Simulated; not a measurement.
# Timings for ScAl3N4: PBEsol and HSE06

The system is a periodic cell of composition ScAl3N4. A run at the HSE06 level (96 atoms, 1×1×1 shifted k mesh) finished in 29 s, on one NVIDIA GB300 GPU and 8 threads of an Arm Neoverse V2. Every run below took under a minute.

Cell: 96 atoms, space group P1, edges of 9.632, 11.182 and 10.072 Å, angles of 90°, 11.30 Å³ per atom. Single point with forces, populations and analysis of states, run with an electronic-structure code. Settings: plane waves to 420 eV with PAW; a 1×1×1 shifted k mesh; no spin polarisation; symmetry off. HSE06 took 29 s on one NVIDIA GB300 GPU and 8 threads of an Arm Neoverse V2. Result: gap 4.91 eV, largest force 0.163 eV/Å.

Starting cell: 96 atoms, space group P1, edges of 9.775, 11.287 and 9.702 Å, angles of 90°, 11.15 Å³ per atom. Relaxation of the atoms and part of the cell, run with an electronic-structure code. Further output: populations. Settings: plane waves to 420 eV with PAW; a 1×1×1 shifted k mesh; no spin polarisation; symmetry off. PBEsol took 12 s on one NVIDIA GB300 GPU and 8 threads of an Arm Neoverse V2. Result: relaxed volume 11.30 Å³/atom, gap 3.49 eV.

The HSE06 run was launched with `dft run in.yaml --threads 8 --pin off --max-ram 118750MiB --runs-dir r --events-out ev --progress --plain --backend cuda --devices 0,`.

Each time is the wall time of a single run on a host shared with other jobs, which makes it rough. Other jobs may have used the GPU too. The program was a development build of December 2026, and later builds may differ in speed. Gaps are read on the k mesh, which can miss the band edges. Results belong to these settings; their convergence is not shown here.
